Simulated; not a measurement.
# What PBE and HSE06 cost for La35GaO54

The system is a supercell of composition La35GaO54 with a charge of −1 per cell. A run at the HSE06 level (90 atoms, 1×1×1 k mesh) needed 15 min, on 8 threads of an Intel Xeon 6975P-C (Granite Rapids), building on an earlier run.

Cell: 90 atoms, edges of 11.822, 11.822 and 12.376 Å, angles of 90°, 90° and 120°, 16.64 Å³ per atom. Single points with forces, computed with an electronic-structure code. Settings: a 1×1×1 k mesh; spin-polarised; total moment held. Hardware for each run: 8 threads of an Intel Xeon 6975P-C (Granite Rapids).

| Method | Basis | Gap (eV) | Largest force (eV/Å) | Net moment (μB) | Wall time | Notes |
| --- | --- | --- | --- | --- | --- | --- |
| PBE | PAW (an earlier set), 420 eV | 0.67 | 0.016 | 1.00 | 15 s | started from an earlier run |
| r²SCAN | PAW (an earlier set), 500 eV | 1.13 | 0.289 | 1.00 | 54 s |  |
| HSE06 | PAW (an earlier set), 420 eV | 1.67 | 0.229 | 1.00 | 15 min | started from an earlier run; also populations, field gradients and analysis of states |

No ratio to PBE is drawn for r²SCAN or HSE06, since the runs differ in settings. From PBE to HSE06 the gap goes from 0.67 to 1.67 eV.

The HSE06 run was launched with `dft run input.yaml --threads 8 --pin off --max-ram 19783MiB --backend cpu --events-out ev --progress --plain --runs-dir out`.

Times are wall-clock times, each measured once on a host shared with other jobs, which makes it rough. The times of the program are those of a development build of December 2026. With spin, its times can include a search for a lower state. Gaps lie between the cell's highest filled and lowest empty level on the k mesh. The results hold for the settings shown, and need not be converged.
